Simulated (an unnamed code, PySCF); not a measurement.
# What OPBE and PBE0 cost for C5H10N2

C5H10N2 (SMILES [H]N=CC=NC(C)C) has 17 atoms, and is taken here as neutral and with spin multiplicity 1. An NMR calculation at the PBE0/pcSseg-1 level (169 basis functions) took 29 s in PySCF, on 1 thread of an Intel Xeon Platinum 8488C (Sapphire Rapids).

Neighbour distances: C–N 1.26 to 1.44 Å, C–C 1.47 to 1.53 Å, N–H 1.02 Å, C–H 1.09 to 1.10 Å. NMR calculations, computed with PySCF 2.14.0 (with in-house routines). Settings: density fitting. Hardware for each run: 1 thread of an Intel Xeon Platinum 8488C (Sapphire Rapids).

| Method | Basis | Mean C shielding (ppm) | Mean H shielding (ppm) | HOMO–LUMO gap (eV) | Wall time | Notes |
| --- | --- | --- | --- | --- | --- | --- |
| OPBE | aug-cc-pVDZ (251 functions) | 116.1 | 27.69 | 2.74 | 68 s | also fields on a grid |
| PW91 | Sadlej pVTZ (258 functions) | 106.6 | 27.74 | 2.70 | 88 s | also field gradients and a triplet excitation |
| PBE0 | pcSseg-1 (169 functions) | 100.4 | 27.73 | 5.19 | 29 s | also field gradients and fields on a grid |

No ratio to OPBE/aug-cc-pVDZ is drawn for PBE0/pcSseg-1, since the runs differ in settings.

Another geometry was used too. Neighbour distances: C–N 1.26 to 1.43 Å, C–C 1.46 to 1.53 Å, N–H 1.02 Å, C–H 1.08 to 1.11 Å. Single point, computed with the unnamed code. Settings: def2-SVP (148 functions); no search from other starts. r²SCAN-D4 result: energy −305.60562 hartree.

The r²SCAN-D4/def2-SVP run was launched with `dft run input.yaml --threads 4 --pin off --max-ram 7830MiB --events-out events.jsonl --progress --plain --runs-dir runs`.

Times are wall-clock times, each measured once on a host shared with other jobs, which makes it rough. The unnamed code was a development build of December 2026. The results hold for the settings shown, and need not be converged.
